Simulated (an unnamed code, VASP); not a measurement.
# What r²SCAN cost for Cd2ZnSe3

The system is a crystal of composition Cd2ZnSe3. A relaxation of cell and atoms at the r²SCAN+rVV10 level (6 atoms, 12×12×4 k mesh) finished in 75 s in the unnamed code, on 2 threads of an Intel Xeon Platinum 8488C (Sapphire Rapids).

Starting cell: 6 atoms, space group P-3m1, edges of 3.892, 3.892 and 9.567 Å, angles of 90°, 90° and 120°, 20.92 Å³ per atom. Relaxation of cell and atoms, computed with the unnamed code. Settings: plane waves to 500 eV with PAW; a 12×12×4 k mesh; no spin polarisation. r²SCAN+rVV10 took 75 s on 2 threads of an Intel Xeon Platinum 8488C (Sapphire Rapids). Result: relaxed volume 21.23 Å³/atom, no gap.

The cell is the same as at the start above. Single point with forces and stress, computed with VASP 6.6.1. Settings: plane waves to 520 eV with PAW (Cd, Se, Zn); a 6×6×2 k mesh; no spin polarisation; PBEsol. Result: no gap, pressure 0.4 GPa, largest force 0.026 eV/Å.

The r²SCAN+rVV10 run was launched with `dft run input.yaml --threads 2 --pin off --max-ram 2211MiB --backend cpu --events-out ev --progress --plain --runs-dir out`.

Each time is the wall time of a single run on a shared host, where other jobs can slow it. The unnamed code was a development build of December 2026, and later builds may differ in speed. Results belong to these settings; their convergence is not shown here.
